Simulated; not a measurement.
# How long does PBE0 take for CdN2H4?

CdN2H4 has 7 atoms, and is taken here as neutral and with spin multiplicity 3, which need not be its ground state. A run at the PBE0-D4/def2-TZVP level (126 basis functions) needed 6.0 s, on 4 threads of an Arm Neoverse V1.

Neighbour distances: Cd–N 2.01 Å, N–H 1.02 Å. Single points, run with an electronic-structure code. Settings: def2-TZVP (126 functions); unrestricted; no search from other starts; core potential. Hardware for each run: 4 threads of an Arm Neoverse V1.
- PBE-D4 (started from an earlier run): 1.8 s; energy −279.43791 hartree
- r²SCAN-D4 (started from an earlier run): 4.8 s; energy −279.55500 hartree
- PBE0-D4: 6.0 s; energy −279.41342 hartree

No ratio to PBE-D4 is drawn for r²SCAN-D4 or PBE0-D4, because of different settings or a start from an earlier run.

The PBE0-D4 run was launched with `dft run in.yaml --threads 4 --pin off --events-out ev --progress --plain --max-ram 3916MiB`.

Each time is the wall time of a single run on a shared host, where other jobs can slow it. The times of the program are those of a development build of December 2026. Results belong to these settings; their convergence is not shown here.
